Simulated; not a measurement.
# How long does PBE0 take for Li7Sn2?

Li7Sn2 has 9 atoms, and is taken here with a charge of +1 and with spin multiplicity 1. A run at the PBE0-D4/def2-TZVP level (198 basis functions) finished in 7.0 s, on 4 threads of an Arm Neoverse N1. Every run below took under a minute.

Neighbour distances: Sn–Sn 3.13 Å, Li–Sn 2.69 to 2.82 Å, Li–Li 2.75 to 3.08 Å. Single points, computed with an electronic-structure code. Settings: def2-TZVP (198 functions); no search from other starts; core potential. Hardware for each run: 4 threads of an Arm Neoverse N1.

| Method | Energy (hartree) | HOMO–LUMO gap (eV) | Wall time | Notes |
| --- | --- | --- | --- | --- |
| PBE-D4 | −481.07265 | 0.28 | 5.5 s | started from an earlier run |
| r²SCAN-D4 | −481.35121 | 0.31 | 11 s | started from an earlier run |
| PBE0-D4 | −481.11335 | 1.42 | 7.0 s |  |

No ratio to PBE-D4 is drawn for r²SCAN-D4 or PBE0-D4, because of different settings or a start from an earlier run.

The PBE0-D4 run was launched with `dft run in.yaml --threads 4 --pin off --events-out ev --progress --plain --max-ram 8704MiB`.

Each time is the wall time of a single run on a shared host, where other jobs can slow it. The program was a development build of December 2026, and later builds may differ in speed. The results hold for the settings shown, and need not be converged.
